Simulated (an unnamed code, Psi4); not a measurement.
# C2H6BN: results and run times by method

C2H6BN (SMILES BNC=C) has 10 atoms, and is taken here as neutral and with spin multiplicity 1. A run at the CCSD(T)/def2-TZVPP level (208 basis functions) needed 26 s in the unnamed code, on 4 threads of an AMD EPYC 7R43 (Zen 3).

Neighbour distances include: C–N 1.39 Å, B–N 1.39 Å, C–C 1.33 Å, N–H 1.01 Å. Single points, run with the unnamed code. Hardware for each run: 4 threads of an AMD EPYC 7R43 (Zen 3).

| Method | Basis | Energy (hartree) | Correlation energy (hartree) | HOMO–LUMO gap (eV) | Dipole (D) | Wall time | Notes |
| --- | --- | --- | --- | --- | --- | --- | --- |
| LDA | def2-TZVPP (208 functions) | −158.00006 | – | 4.32 | – | 0.65 s |  |
| BLYP-D4 | def2-TZVPP (208 functions) | −159.43408 | – | 4.33 | – | 1.1 s |  |
| B97M-V | def2-TZVPP (208 functions) | −159.49335 | – | 4.79 | – | 3.3 s |  |
| r²SCAN-D4 | def2-TZVPP (208 functions) | −159.39154 | – | 4.81 | 1.20 | 2.1 s | also forces |
| BHLYP-D4 | def2-TZVPP (208 functions) | −159.40463 | – | 8.23 | – | 1.2 s |  |
| HSE06-D4 | def2-TZVPP (208 functions) | −159.28430 | – | 5.57 | – | 1.4 s |  |
| PBE0-D4 | def2-TZVPP (208 functions) | −159.29428 | – | 6.34 | – | 1.3 s |  |
| PBE-QIDH | def2-TZVPP (208 functions) | −159.26388 | – | – | – | 2.2 s | 4 frozen orbitals |
| MP2 | def2-QZVPP (408 functions) | −159.12214 | −0.67971 | – | – | 9.0 s | 4 frozen orbitals |
| RPA@PBE | def2-TZVPP (208 functions) | −159.46743 | −1.07182 | – | – | 2.5 s | 4 frozen orbitals |
| CCSD(T) | def2-TZVPP (208 functions) | −159.13745 | −0.70260 | – | – | 26 s | 4 frozen orbitals |

On like hardware and at like settings, PBE-QIDH/def2-TZVPP took about 2.1 times as long as BLYP-D4/def2-TZVPP, RPA@PBE/def2-TZVPP about 2.3 times and CCSD(T)/def2-TZVPP about 25 times. No ratio to BLYP-D4/def2-TZVPP is drawn for r²SCAN-D4/def2-TZVPP or MP2/def2-QZVPP, since the runs differ in settings.

Neighbour distances include: C–N 1.39 Å, B–N 1.39 Å, C–C 1.33 Å, N–H 1.01 Å. Single points, computed with Psi4 1.11. Settings: density fitting. Each run used 2 threads of an Intel Xeon Platinum 8375C (Ice Lake).

| Method | Basis | Energy (hartree) | Correlation energy (hartree) | HOMO–LUMO gap (eV) | Dipole (D) | Notes |
| --- | --- | --- | --- | --- | --- | --- |
| PBE-D4 | def2-TZVPP (208 functions) | −159.27417 | – | 4.36 | 1.32 |  |
| B3LYP-D4 | def2-TZVPP (208 functions) | −159.51561 | – | 5.91 | 1.16 |  |
| MP2 | def2-QZVPP (408 functions) | −159.12187 | −0.67951 | – | – | 4 frozen orbitals; density fitting for correlation |
| CCSD(T) | def2-TZVPP (208 functions) | −159.13785 | −0.70305 | – | – | 4 frozen orbitals; density fitting for correlation |

No ratio to PBE-D4/def2-TZVPP is drawn for B3LYP-D4/def2-TZVPP, MP2/def2-QZVPP or CCSD(T)/def2-TZVPP, since the runs differ in settings.

The CCSD(T)/def2-TZVPP (unnamed code) run was launched with `dft run in.yaml --threads 4 --pin off --events-out ev --progress --plain --max-ram 10444MiB`.

Each time is the wall time of a single run on a host shared with other jobs, which makes it rough. The unnamed code was a development build of December 2026, and later builds may differ in speed. Unless noted, its times include a search for a lower state from other starts. Results belong to these settings; their convergence is not shown here.
